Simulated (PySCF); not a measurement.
# Timings for C5H9FO: LDA, PBE0 and more

C5H9FO (SMILES FCC1CCCO1) has 16 atoms, and is taken here as neutral and with spin multiplicity 1. An NMR calculation at the PBE0/pcSseg-1 level (164 basis functions) took 20 s in PySCF, on 1 thread of an Arm Neoverse V1. Every run below took under five minutes.

Neighbour distances: C–F 1.37 Å, C–O 1.41 to 1.42 Å, C–C 1.53 to 1.54 Å, C–H 1.09 to 1.10 Å. NMR calculations with field gradients, computed with PySCF 2.14.0 (with in-house routines). Settings: density fitting. Each run used 1 thread of an Arm Neoverse V1.

| Method | Basis | Mean C shielding (ppm) | Mean H shielding (ppm) | HOMO–LUMO gap (eV) | Wall time |
| --- | --- | --- | --- | --- | --- |
| LDA | ANO-RCC-VDZP (143 functions) | 125.1 | 27.83 | 5.37 | 78 s |
| PBE0 | pcSseg-1 (164 functions) | 126.1 | 28.45 | 8.62 | 20 s |
| WP04 | IGLO-II (208 functions) | 115.5 | 29.32 | 8.21 | 27 s |

No ratio to LDA/ANO-RCC-VDZP is drawn for PBE0/pcSseg-1 or WP04/IGLO-II, since the runs differ in settings.

Each time is the wall time of a single run on a host shared with other jobs, which makes it rough. Results belong to these settings; their convergence is not shown here.
